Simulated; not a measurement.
# Timings for CH2NSi: PBE, CCSD(T) and more

CH2NSi has 5 atoms, and is taken here as neutral and with spin multiplicity 2. A run at the CCSD(T)/def2-TZVPP level (132 basis functions) took 27 s, on 2 threads of an Arm Neoverse V2. Every run below took under a minute.

Neighbour distances include: Si–N 1.81 Å, Si–C 1.79 Å, C–N 1.27 Å, Si–H 1.50 Å. Single points, computed with an electronic-structure code. Settings: def2-TZVPP (132 functions); unrestricted. Each one ran with 2 threads of an Arm Neoverse V2.

| Method | Energy (hartree) | Correlation energy (hartree) | Wall time | Notes |
| --- | --- | --- | --- | --- |
| PBE-D4 | −383.22886 | – | 2.1 s |  |
| r²SCAN-D4 | −383.40738 | – | 4.4 s |  |
| B3LYP-D4 | −383.50999 | – | 2.0 s |  |
| PBE0-D4 | −383.25358 | – | 2.4 s |  |
| ωB97M-V | −383.42928 | – | 8.5 s |  |
| CCSD(T) | −382.84299 | −0.48847 | 27 s | 7 frozen orbitals |

No ratio to PBE-D4 is drawn for the higher levels, because of different settings or searches for a lower state.

The CCSD(T) run was launched with `dft run in.yaml --threads 2 --pin off --events-out ev --progress --plain --max-ram 4352MiB`.

Times are wall-clock times, each measured once on a shared host, where other jobs can slow it. The times of the program are those of a development build of December 2026. Unless noted, its times include a search for a lower state from other starts. Results belong to these settings; their convergence is not shown here.
